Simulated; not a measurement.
# The cost of calculations on BSi2H6

BSi2H6 (SMILES B[SiH][SiH3]) has 9 atoms, and is taken here as neutral and with spin multiplicity 2. A run at the CCSD(T)/def2-SVP level (80 basis functions) finished in 8.1 s, on 1 thread of an Intel Xeon Platinum 8259CL (Cascade Lake). Every run below took under a minute.

Neighbour distances: Si–Si 2.35 Å, B–Si 1.95 Å, Si–H 1.50 Å, B–H 1.21 Å. Single points, run with an electronic-structure code. Settings: unrestricted. Each run used 1 thread of an Intel Xeon Platinum 8259CL (Cascade Lake).
- PBE0 (def2-TZVPD, 177 functions; also forces): 11 s; energy −607.10252 hartree, dipole 0.97 D
- MP2 (def2-TZVPP, 199 functions; 11 frozen orbitals): 7.2 s; energy −606.34113 hartree, correlation energy −0.33607 hartree
- CCSD(T) (def2-SVP, 80 functions; 11 frozen orbitals): 8.1 s; energy −606.11297 hartree, correlation energy −0.33916 hartree

No ratio to PBE0/def2-TZVPD is drawn for MP2/def2-TZVPP or CCSD(T)/def2-SVP, since the runs differ in settings.

Another geometry was used too. Neighbour distances: Si–Si 2.30 Å, B–Si 1.89 Å, Si–H 1.47 to 1.48 Å, B–H 1.18 Å. Single point, run with an electronic-structure code. Settings: def2-SVP (80 functions); unrestricted; no search from other starts. r²SCAN-D4 took 3.9 s on 1 thread of an Intel Xeon Platinum 8259CL (Cascade Lake). Result: energy −607.08268 hartree.

The CCSD(T)/def2-SVP run was launched with `dft run input.yaml --threads 1 --pin off --max-ram 2610MiB --events-out events.jsonl --progress --plain --runs-dir runs`.

Times are wall-clock times, each measured once on a shared host, where other jobs can slow it. The program was a development build of December 2026, and later builds may differ in speed. Unless noted, its times include a search for a lower state from other starts. Results belong to these settings; their convergence is not shown here.
